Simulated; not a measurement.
# How long does PBE0 take for C2H8Ge?

C2H8Ge has 11 atoms, and is taken here with a charge of +1 and with spin multiplicity 2. A run at the PBE0-D4/def2-TZVP level (158 basis functions) finished in 12 s, on 4 threads of an Intel Xeon at 2.5 GHz, building on an earlier run.

Neighbour distances: Ge–C 1.97 Å, Ge–H 1.56 Å, C–H 1.11 Å. Single points, computed with an electronic-structure code. Settings: def2-TZVP (158 functions); unrestricted; no search from other starts; started from an earlier run. Hardware for each run: 4 threads of an Intel Xeon at 2.5 GHz.

| Method | Energy (hartree) | Wall time |
| --- | --- | --- |
| PBE-D4 | −2157.24475 | 9.0 s |
| r²SCAN-D4 | −2157.61558 | 22 s |
| PBE0-D4 | −2157.31196 | 12 s |

No ratio to PBE-D4 is drawn for r²SCAN-D4 or PBE0-D4, because of a start from an earlier run.

The PBE0-D4 run was launched with `dft run in.yaml --threads 4 --pin off --events-out ev --progress --plain --max-ram 3916MiB`.

Each time is the wall time of a single run on a host shared with other jobs, which makes it rough. The program was a development build of December 2026, and later builds may differ in speed. Results belong to these settings; their convergence is not shown here.
